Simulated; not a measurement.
# BeCdTe2: results and run times by method

The system is a crystal of composition BeCdTe2. A run at the G₀W₀@PBE level (4 atoms, 6×6×2 k mesh) finished in 19 min, on 2 threads of an Arm Neoverse V1.

Cell: 4 atoms, space group P3m1, edges of 4.281, 4.281 and 7.223 Å, angles of 90°, 90° and 120°, 28.65 Å³ per atom. Single points, computed with an electronic-structure code. Settings: no spin polarisation.
- PBE (plane waves to 420 eV with PAW; 6×6×4 mesh; also forces and stress): 2.1 s on 4 threads of an Arm Neoverse V1; gap 1.35 eV, pressure 0.7 GPa, largest force 0.116 eV/Å
- r²SCAN (plane waves to 500 eV with PAW; 6×6×4 mesh; also forces and stress): 8.0 s on 2 threads of an Arm Neoverse V2; gap 1.87 eV, pressure 0.0 GPa, largest force 0.000 eV/Å
- HSE06 (plane waves to 420 eV with PAW; 6×6×2 mesh; also forces and stress): 32 s on 4 threads of an Arm Neoverse V1; gap 2.20 eV, pressure −0.3 GPa, largest force 0.054 eV/Å
- G₀W₀@PBE (plane waves to 420 eV with PAW; 6×6×2 mesh; 431 empty bands; screening to 140 eV; contour deformation): 19 min on 2 threads of an Arm Neoverse V1; gap 2.20 eV

No ratio to PBE is drawn for r²SCAN, HSE06 or G₀W₀@PBE, since the runs differ in hardware or settings. The 2.20 eV of G₀W₀@PBE is a quasiparticle gap; its starting point has 1.36 eV.

The G₀W₀@PBE run was launched with `dft run input.yaml --threads 2 --pin off --max-ram 3686MiB --backend cpu --events-out ev --progress --plain --runs-dir out`.

Times are wall-clock times, each measured once on a host shared with other jobs, which makes it rough. The program was a development build of December 2026, and later builds may differ in speed. Gaps are read on the k mesh, which can miss the band edges. Results belong to these settings; their convergence is not shown here.
